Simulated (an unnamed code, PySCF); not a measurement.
# What r²SCAN and CCSD(T) cost for C5H7B

C5H7B (SMILES BC1=CC=CC1) has 13 atoms, and is taken here as neutral and with spin multiplicity 1. A run at the CCSD(T)/def2-SVP level (119 basis functions) took 9.3 s in the unnamed code, on 2 threads of an Intel Xeon 6975P-C (Granite Rapids).

Neighbour distances: C–C 1.36 to 1.52 Å, B–C 1.52 Å, C–H 1.09 to 1.11 Å, B–H 1.21 Å. Single points, computed with the unnamed code. Each one ran with 2 threads of an Intel Xeon 6975P-C (Granite Rapids).
- MP2 (def2-TZVPP, 284 functions; 6 frozen orbitals): 8.4 s; energy −219.02951 hartree, correlation energy −0.89867 hartree
- CCSD(T) (def2-SVP, 119 functions; 6 frozen orbitals): 9.3 s; energy −218.72172 hartree, correlation energy −0.82745 hartree

No cost ratio is given, since the runs differ in settings.

Another geometry was used too. Neighbour distances: C–C 1.36 to 1.51 Å, B–C 1.52 Å, C–H 1.09 to 1.11 Å, B–H 1.21 Å. NMR calculation, run with PySCF 2.14.0 (with in-house routines). Settings: pcSseg-1 (137 functions); density fitting; PBE0. Result: mean C shielding 46.0 ppm, mean H shielding 25.15 ppm, HOMO–LUMO gap 4.89 eV.

Another geometry was used too. Neighbour distances: C–C 1.35 to 1.51 Å, B–C 1.52 Å, C–H 1.08 to 1.09 Å, B–H 1.17 Å. Single point, run with the unnamed code. Settings: def2-SVP (119 functions); no search from other starts. r²SCAN-D4 took 1.5 s on 2 threads of an Intel Xeon 6975P-C (Granite Rapids). Result: energy −219.24260 hartree, HOMO–LUMO gap 3.45 eV.

The CCSD(T)/def2-SVP run was launched with `dft run input.yaml --threads 2 --pin off --max-ram 5220MiB --events-out events.jsonl --progress --plain --runs-dir runs`.

Each time is the wall time of a single run on a host shared with other jobs, which makes it rough. The times of the unnamed code are those of a development build of December 2026. Unless noted, its times include a search for a lower state from other starts. Results belong to these settings; their convergence is not shown here.
